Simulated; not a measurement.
# CH4MoO3: results and run times by method

CH4MoO3 has 9 atoms, and is taken here as neutral and with spin multiplicity 3, which need not be its ground state. A run at the PBE0-D4/def2-TZVP level (188 basis functions) needed 15 s, on 4 threads of an Arm Neoverse V2. Every run below took under a minute.

Neighbour distances: Mo–O 1.88 Å, Mo–C 1.73 Å, O–H 0.97 Å, C–H 1.10 Å. Single points, run with an electronic-structure code. Settings: def2-TZVP (188 functions); unrestricted; no search from other starts; core potential. Each run used 4 threads of an Arm Neoverse V2.

| Method | Energy (hartree) | Wall time | Notes |
| --- | --- | --- | --- |
| PBE-D4 | −334.22441 | 8.5 s | started from an earlier run |
| r²SCAN-D4 | −334.38051 | 36 s | started from an earlier run |
| PBE0-D4 | −334.16375 | 15 s |  |

No ratio to PBE-D4 is drawn for r²SCAN-D4 or PBE0-D4, because of different settings or a start from an earlier run.

The PBE0-D4 run was launched with `dft run in.yaml --threads 4 --pin off --events-out ev --progress --plain --max-ram 3916MiB`.

Each time is the wall time of a single run on a host shared with other jobs, which makes it rough. The times of the program are those of a development build of December 2026. The results hold for the settings shown, and need not be converged.
